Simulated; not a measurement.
Timings for C4H11BSSi: r²SCAN, CCSD(T) and more

C4H11BSSi (SMILES C=C([SiH3])B(C)SC) has 18 atoms, and is taken here as neutral and with spin multiplicity 1. A run at the CCSD(T)/def2-SVP level (161 basis functions) took 50 s, on 4 threads of an Arm Neoverse V1. Every run below took under a minute.

Neighbour distances include: C–S 1.82 Å, B–S 1.80 Å, Si–C 1.88 Å, C–C 1.35 Å. Single points, computed with an electronic-structure code. Each one ran with 4 threads of an Arm Neoverse V1.

Method   Basis                       Energy (hartree)  Correlation energy (hartree)  Wall time  Notes
MP2      def2-TZVPP (393 functions)  −870.21017        −1.08043                      17 s       15 frozen orbitals
CCSD(T)  def2-SVP (161 functions)    −869.68848        −0.99580                      50 s       15 frozen orbitals

No ratio is drawn from the two times, since the runs differ in settings.

Another geometry was used too. Neighbour distances include: C–S 1.83 Å, B–S 1.78 Å, Si–C 1.89 Å, C–C 1.34 Å. Single point, run with an electronic-structure code. Settings: def2-SVP (161 functions); no search from other starts. r²SCAN-D4 took 3.0 s on 4 threads of an Arm Neoverse V1. Result: energy −871.07357 hartree.

The CCSD(T)/def2-SVP run was launched with:
    dft run input.yaml --threads 4 --pin off --max-ram 7830MiB --events-out events.jsonl --progress --plain --runs-dir runs

Each time is the wall time of a single run on a shared host, where other jobs can slow it. The times of the program are those of a development build of December 2026. Unless noted, its times include a search for a lower state from other starts. The results hold for the settings shown, and need not be converged.
